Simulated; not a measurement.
The cost of calculations on Ta16Si

The system is a supercell of composition Ta16Si. A run at the r²SCAN level (17 atoms, 3×3×3 k mesh) finished in 14 s, on one NVIDIA H100 GPU and 2 threads of an AMD EPYC 7R13 (Zen 3). Every run below took under a minute.

Cell: 17 atoms, edges of 6.641 Å, angles of 90°, 17.23 Å³ per atom. Single points with forces, computed with an electronic-structure code. Settings: a 3×3×3 k mesh; no spin polarisation. Hardware for each run: one NVIDIA H100 GPU and 2 threads of an AMD EPYC 7R13 (Zen 3).

Method  Basis                         Gap (eV)  Largest force (eV/Å)  Wall time
LDA     PAW (an earlier set), 420 eV  none      0.460                 13 s
PBEsol  PAW (an earlier set), 420 eV  none      0.246                 14 s
r²SCAN  PAW (an earlier set), 500 eV  none      0.070                 14 s

No ratio to LDA is drawn for r²SCAN, since the runs differ in settings.

Each time is the wall time of a single run on a shared host, where other jobs can slow it. Other jobs may have used the GPU too. The times of the program are those of a development build of December 2026. The results hold for the settings shown, and need not be converged.
